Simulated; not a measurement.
# GeSiH3OCl: results and run times by method

GeSiH3OCl has 7 atoms, and is taken here with a charge of +1 and with spin multiplicity 2. A run at the CCSD(T)/def2-SVP level (97 basis functions) took 36 s, on 1 thread of an Arm Neoverse V2.

Neighbour distances: Ge–Cl 2.11 Å, Ge–O 1.70 Å, Si–O 1.76 Å, Si–H 1.48 Å. Single points, computed with an electronic-structure code. Settings: def2-SVP (97 functions); unrestricted. Each one ran with 1 thread of an Arm Neoverse V2.

| Method | Energy (hartree) | Correlation energy (hartree) | Wall time | Notes |
| --- | --- | --- | --- | --- |
| PBE | −2902.18786 | – | 4.5 s |  |
| HF | −2899.63376 | – | 5.4 s |  |
| B3LYP | −2903.00014 | – | 5.4 s |  |
| ωB97M-V | −2902.73575 | – | 24 s |  |
| MP2 | −2900.23980 | −0.60604 | 4.8 s | 20 frozen orbitals |
| CCSD(T) | −2900.28860 | −0.65483 | 36 s | 20 frozen orbitals |

No ratio to PBE is drawn for the higher levels, because of different settings or searches for a lower state. MP2 gives 93 % of the correlation energy of CCSD(T).

The CCSD(T) run was launched with `dft run job.yaml --threads 1 --pin off --max-ram 3480MiB --events-out events.jsonl --progress --plain --runs-dir runs`.

Each time is the wall time of a single run on a shared host, where other jobs can slow it. The times of the program are those of a development build of December 2026. Unless noted, its times include a search for a lower state from other starts. The results hold for the settings shown, and need not be converged.
